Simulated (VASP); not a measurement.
# What LDA and r²SCAN cost for LaS2

The system is a crystal of composition LaS2. A run at the r²SCAN level (6 atoms, 4×4×2 k mesh) took 7.3 min in VASP, with 1 MPI rank on an AMD EPYC (Zen 3). Every run below took under ten minutes.

Cell: 6 atoms, space group P4/nmm, edges of 4.046, 4.046 and 8.318 Å, angles of 90°, 22.70 Å³ per atom. Single points with forces and stress, run with VASP 6.6.1. Settings: no spin polarisation.

| Method | Basis | k mesh | Gap (eV) | Pressure (GPa) | Largest force (eV/Å) | Wall time | Hardware | Notes |
| --- | --- | --- | --- | --- | --- | --- | --- | --- |
| LDA | PAW (La, S), 500 eV | 10×10×6 | none | −5.4 | 0.071 | 3.9 min | 1 MPI rank, AMD EPYC (Zen 5) | also fields on a grid |
| PBEsol | PAW (La, S), 520 eV | 6×6×4 | none | −3.5 | 0.079 | 2.0 min | 1 MPI rank, AMD EPYC (Zen 5) | also fields on a grid |
| r²SCAN | PAW (La, S), 550 eV | 4×4×2 | none | 0.1 | 0.070 | 7.3 min | 1 MPI rank, AMD EPYC (Zen 3) |  |

No ratio to LDA is drawn for r²SCAN, since the runs differ in hardware and settings. The time of r²SCAN includes a first step with PBE, which took 74 s.

Each step of the r²SCAN run was launched with `mpirun -np 1 vasp_std > vasp.out`.

Times are wall-clock times, each measured once on a host shared with other jobs, which makes it rough. Results belong to these settings; their convergence is not shown here.
